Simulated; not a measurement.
C2HNSe: results and run times by method

C2HNSe (SMILES [Se]=c1cn1) has 5 atoms, and is taken here as neutral and with spin multiplicity 1. A run at the r²SCAN-D4/def2-SVP level (79 basis functions) finished in 2.4 s, on 1 thread of an AMD EPYC 7R43 (Zen 3). Every run below took under ten seconds.

Neighbour distances: C–Se 1.72 Å, C–N 1.29 to 1.43 Å, C–C 1.39 Å, C–H 1.07 Å. Single points, run with an electronic-structure code. Hardware for each run: 1 thread of an AMD EPYC 7R43 (Zen 3).

Method     Basis                    Energy (hartree)  Wall time  Notes
r²SCAN-D4  def2-SVP (79 functions)  −2532.53794       2.4 s      no search from other starts
HF         STO-3G (34 functions)    −2502.54636       0.35 s

No ratio is drawn from the two times, since the runs differ in settings.

The r²SCAN-D4/def2-SVP run was launched with:
    dft run input.yaml --threads 1 --pin off --max-ram 2610MiB --events-out events.jsonl --progress --plain --runs-dir runs

Times are wall-clock times, each measured once on a host shared with other jobs, which makes it rough. The program was a development build of December 2026, and later builds may differ in speed. Unless noted, its times include a search for a lower state from other starts. Results belong to these settings; their convergence is not shown here.
